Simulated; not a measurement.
# Timings for C2HAlLi: HF and r²SCAN

C2HAlLi (SMILES [Li][Al][C]#C) has 5 atoms, and is taken here as neutral and with spin multiplicity 2. A run at the r²SCAN-D4/def2-SVP level (60 basis functions) took 3.3 s, on 2 threads of an Arm Neoverse V1. Every run below took under ten seconds.

Neighbour distances: Al–C 1.99 Å, Li–Al 2.59 Å, C–C 1.23 Å, C–H 1.06 Å. Single points, computed with an electronic-structure code. Settings: unrestricted. Each one ran with 2 threads of an Arm Neoverse V1.

| Method | Basis | Energy (hartree) | Wall time | Notes |
| --- | --- | --- | --- | --- |
| r²SCAN-D4 | def2-SVP (60 functions) | −326.42472 | 3.3 s | no search from other starts |
| HF | STO-3G (25 functions) | −321.66090 | 0.32 s |  |

No cost ratio is given, since the runs differ in settings. ⟨S²⟩ of the unrestricted determinant reaches 1.10, against 0.75 for a pure spin state.

The r²SCAN-D4/def2-SVP run was launched with `dft run input.yaml --threads 2 --pin off --max-ram 4350MiB --events-out events.jsonl --progress --plain --runs-dir runs`.

Each time is the wall time of a single run on a shared host, where other jobs can slow it. The times of the program are those of a development build of December 2026. Unless noted, its times include a search for a lower state from other starts. Results belong to these settings; their convergence is not shown here.
